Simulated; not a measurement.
# Timings for Na8Ta7O24: PBEsol and HSE06

The system is a supercell of composition Na8Ta7O24 with a charge of −5 per cell. A run at the HSE06 level (39 atoms, 1×1×1 shifted k mesh) needed 5.6 s, on one NVIDIA GB200 GPU and 8 threads of an Arm Neoverse V2. Every run below took under ten seconds.

Cell: 39 atoms, edges of 7.890 Å, angles of 90°, 12.60 Å³ per atom. Single point with forces, populations and analysis of states, computed with an electronic-structure code. Settings: plane waves to 420 eV with PAW; a 1×1×1 shifted k mesh; no spin polarisation; symmetry off. HSE06 took 5.6 s on one NVIDIA GB200 GPU and 8 threads of an Arm Neoverse V2. Result: gap 4.27 eV, largest force 0.451 eV/Å.

Starting cell: 39 atoms, edges of 7.890 Å, angles of 90°, 12.60 Å³ per atom. Its atoms' positions may differ from those above. Relaxation of the atoms, run with an electronic-structure code. Further output: populations. Settings: plane waves to 420 eV with PAW; a 1×1×1 shifted k mesh; no spin polarisation; symmetry off. PBEsol took 6.8 s on one NVIDIA GB200 GPU and 8 threads of an Arm Neoverse V2. Result: gap 2.69 eV.

The HSE06 run was launched with `dft run in.yaml --threads 8 --pin off --max-ram 118750MiB --runs-dir r --events-out ev --progress --plain --backend cuda --devices 0, --max-vram 170GiB`.

Each time is the wall time of a single run on a host shared with other jobs, which makes it rough. Other jobs may have used the GPU too. The program was a development build of December 2026, and later builds may differ in speed. Gaps lie between the cell's highest filled and lowest empty level on the k mesh. The 1×1×1 mesh is coarse, and a denser one would cost more. Results belong to these settings; their convergence is not shown here.
